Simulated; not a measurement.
# Zn9S9 at 3 levels of theory: results, times and hardware

The system is a slab of composition Zn9S9. A run at the HSE06 level (18 atoms, 6×4×1 k mesh) took 27 s, on one NVIDIA H100 GPU and 2 threads of an AMD EPYC 7R13 (Zen 3). Every run below took under five minutes.

Cell: 18 atoms, edges of 3.849, 5.444 and 29.397 Å, angles of 90°. Single points, run with an electronic-structure code. Settings: plane waves to 420 eV with PAW (an earlier set); no spin polarisation. Hardware for each run: one NVIDIA H100 GPU and 2 threads of an AMD EPYC 7R13 (Zen 3).
- PBE (12×8×1 mesh; also forces): 9.4 s; gap 2.20 eV, largest force 0.009 eV/Å
- HSE06 (6×4×1 mesh): 27 s; gap 3.38 eV

No ratio is drawn from the two times, since the runs differ in settings.

Another structure of this composition, at the start: 18 atoms, edges of 3.797, 5.370 and 29.189 Å, angles of 90°. Relaxation of the atoms, computed with an electronic-structure code. Further output: fields on a grid. Settings: plane waves to 500 eV with PAW (an earlier set); an 8×6×1 k mesh; no spin polarisation. r²SCAN+rVV10 took 3.0 min on 4 threads of an AMD EPYC 9R45 (Zen 5). Result: gap 2.83 eV.

The r²SCAN+rVV10 run was launched with `dft run input.yaml --threads 4 --pin off --max-ram 12288MiB --backend cpu --events-out ev --progress --plain --runs-dir out`.

Times are wall-clock times, each measured once on a host shared with other jobs, which makes it rough. Other jobs may have used the GPU too. The times of the program are those of a development build of December 2026. Gaps lie between the cell's highest filled and lowest empty level on the k mesh. Results belong to these settings; their convergence is not shown here.
